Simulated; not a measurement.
# Cu4In4Se7S at 2 levels of theory: results, times and hardware

The system is a periodic cell of composition Cu4In4Se7S. A run at the r²SCAN level (64 atoms, 1×1×1 shifted k mesh) finished in 11 s, on one NVIDIA H100 GPU and 4 threads of an AMD EPYC 7R13 (Zen 3).

Cell: 64 atoms, space group P1, edges of 11.454, 11.450 and 11.529 Å, angles of 90°, 23.63 Å³ per atom. Single point with forces, populations and analysis of states, computed with an electronic-structure code. Settings: plane waves to 500 eV with PAW; a 1×1×1 shifted k mesh; no spin polarisation; symmetry off. r²SCAN took 11 s on one NVIDIA H100 GPU and 4 threads of an AMD EPYC 7R13 (Zen 3). Result: gap 1.17 eV, largest force 0.194 eV/Å.

Starting cell: 64 atoms, space group P1, edges of 11.458, 11.458 and 11.530 Å, angles of 90°, 23.65 Å³ per atom. Relaxation of the atoms and part of the cell, computed with an electronic-structure code. Further output: populations. Settings: plane waves to 420 eV with PAW; a 1×1×1 shifted k mesh; no spin polarisation; symmetry off. PBEsol took 18 s on one NVIDIA H100 GPU and 4 threads of an AMD EPYC 7R13 (Zen 3). Result: relaxed volume 23.63 Å³/atom, gap 0.90 eV.

The r²SCAN run was launched with `dft run in.yaml --threads 4 --pin off --max-ram 42750MiB --runs-dir r --events-out ev --progress --plain --backend cuda --devices 0, --max-vram 37GiB`.

Each time is the wall time of a single run on a host shared with other jobs, which makes it rough. Other jobs may have used the GPU too. The program was a development build of December 2026, and later builds may differ in speed. Gaps are read on the k mesh, which can miss the band edges. The results hold for the settings shown, and need not be converged.
